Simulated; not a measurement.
# C4H7FSeSi: results and run times by method

C4H7FSeSi (SMILES FC1C=CC([SiH3])[Se]1) has 14 atoms, and is taken here as neutral and with spin multiplicity 1. A run at the r²SCAN-D4/def2-SVP level (155 basis functions) took 2.4 s, on 4 threads of an Arm Neoverse V1. Every run below took under ten seconds.

Neighbour distances include: C–Se 1.97 to 1.99 Å, Si–C 1.93 Å, C–F 1.38 Å, C–C 1.32 to 1.49 Å. Single points, run with an electronic-structure code. Each one ran with 4 threads of an Arm Neoverse V1.

| Method | Basis | Energy (hartree) | Wall time | Notes |
| --- | --- | --- | --- | --- |
| r²SCAN-D4 | def2-SVP (155 functions) | −2946.74989 | 2.4 s | no search from other starts |
| HF | STO-3G (59 functions) | −2910.88216 | 0.30 s |  |

No cost ratio is given, since the runs differ in settings.

The r²SCAN-D4/def2-SVP run was launched with `dft run input.yaml --threads 4 --pin off --max-ram 7830MiB --events-out events.jsonl --progress --plain --runs-dir runs`.

Times are wall-clock times, each measured once on a host shared with other jobs, which makes it rough. The program was a development build of December 2026, and later builds may differ in speed. Unless noted, its times include a search for a lower state from other starts. The results hold for the settings shown, and need not be converged.
